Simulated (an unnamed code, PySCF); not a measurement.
# Timings for C6H6O: CCSD(T) and more

C6H6O (SMILES O=C1C=CCC=C1) has 13 atoms, and is taken here as neutral and with spin multiplicity 1. A run at the CCSD(T)/def2-TZVPP level (301 basis functions) took 17 s in the unnamed code, on one NVIDIA H100 GPU and 2 threads of an AMD EPYC 7R13 (Zen 3).

Neighbour distances: C–O 1.22 Å, C–C 1.33 to 1.48 Å, C–H 1.08 to 1.10 Å. Single points, run with the unnamed code. Each run used one NVIDIA H100 GPU and 2 threads of an AMD EPYC 7R13 (Zen 3).

| Method | Basis | Energy (hartree) | Correlation energy (hartree) | HOMO–LUMO gap (eV) | Dipole (D) | Wall time | Notes |
| --- | --- | --- | --- | --- | --- | --- | --- |
| LDA | def2-TZVPP (301 functions) | −304.88097 | – | 2.78 | – | 5.5 s |  |
| BLYP-D4 | def2-TZVPP (301 functions) | −307.47805 | – | 2.91 | – | 7.0 s |  |
| B97M-V | def2-TZVPP (301 functions) | −307.55316 | – | 3.56 | – | 7.5 s |  |
| r²SCAN-D4 | def2-TZVPP (301 functions) | −307.38977 | – | 3.28 | 4.74 | 6.5 s | also forces |
| HSE06-D4 | def2-TZVPP (301 functions) | −307.19235 | – | 4.66 | – | 5.5 s |  |
| LC-ωPBE | def2-TZVPP (301 functions) | −307.34369 | – | 10.45 | – | 8.5 s |  |
| PBE0-D4 | def2-TZVPP (301 functions) | −307.20962 | – | 5.44 | – | 7.0 s |  |
| PBE-QIDH | def2-TZVPP (301 functions) | −307.14702 | – | – | – | 6.5 s | 7 frozen orbitals |
| MP2 | def2-QZVPP (579 functions) | −306.91703 | −1.24635 | – | – | 8.5 s | 7 frozen orbitals |
| RPA@PBE | def2-TZVPP (301 functions) | −307.44558 | −1.86016 | – | – | 5.0 s | 7 frozen orbitals |
| CCSD(T) | def2-TZVPP (301 functions) | −306.91647 | −1.25907 | – | – | 17 s | 7 frozen orbitals |

No ratio to LDA/def2-TZVPP is drawn for the higher levels, because of different settings or a GPU on a shared host.

Another geometry was used too. Neighbour distances: C–O 1.22 Å, C–C 1.33 to 1.49 Å, C–H 1.08 to 1.10 Å. Single points, computed with PySCF 2.14.0. Settings: 6-31G* (110 functions). Hardware for each run: 1 thread of an Intel Xeon at 2.5 GHz (Skylake/Cascade Lake).

| Method | Energy (hartree) | Correlation energy (hartree) | HOMO–LUMO gap (eV) | Dipole (D) | Notes |
| --- | --- | --- | --- | --- | --- |
| PBE | −307.05127 | – | 2.80 | 4.30 |  |
| r²SCAN | −307.25684 | – | 3.25 | 4.51 |  |
| B3LYP | −307.43571 | – | 4.96 | 4.42 |  |
| B2PLYP | −307.10237 | – | – | – | 7 frozen orbitals |
| CCSD(T) | −306.53697 | −0.99777 | – | – | 7 frozen orbitals |

The CCSD(T)/def2-TZVPP run was launched with `dft run in.yaml --threads 2 --pin off --events-out ev --progress --plain --max-ram 32768MiB --backend cuda --devices 0, --max-vram 18GiB`.

Each time is the wall time of a single run on a host shared with other jobs, which makes it rough. Other jobs may have used the GPU too. The times of the unnamed code are those of a development build of December 2026. Unless noted, its times include a search for a lower state from other starts. Results belong to these settings; their convergence is not shown here.
